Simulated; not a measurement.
# Timings for BGeSiF2: HF and r²SCAN

BGeSiF2 (SMILES F[B][Si](F)=[Ge]) has 5 atoms, and is taken here as neutral and with spin multiplicity 2. A run at the r²SCAN-D4/def2-SVP level (92 basis functions) finished in 4.8 s, on 2 threads of an Arm Neoverse V2. Every run below took under ten seconds.

Neighbour distances: Ge–Si 2.23 Å, Si–F 1.65 Å, B–Si 1.85 Å, B–F 1.31 Å. Single points, run with an electronic-structure code. Settings: unrestricted. Each one ran with 2 threads of an Arm Neoverse V2.

| Method | Basis | Energy (hartree) | Wall time | Notes |
| --- | --- | --- | --- | --- |
| r²SCAN-D4 | def2-SVP (92 functions) | −2590.36601 | 4.8 s | no search from other starts |
| HF | STO-3G (42 functions) | −2557.67902 | 4.8 s |  |

No cost ratio is given, since the runs differ in settings. ⟨S²⟩ of the unrestricted determinant reaches 1.51, against 0.75 for a pure spin state.

The r²SCAN-D4/def2-SVP run was launched with `dft run input.yaml --threads 2 --pin off --max-ram 4350MiB --events-out events.jsonl --progress --plain --runs-dir runs`.

Each time is the wall time of a single run on a host shared with other jobs, which makes it rough. The times of the program are those of a development build of December 2026. Unless noted, its times include a search for a lower state from other starts. Results belong to these settings; their convergence is not shown here.
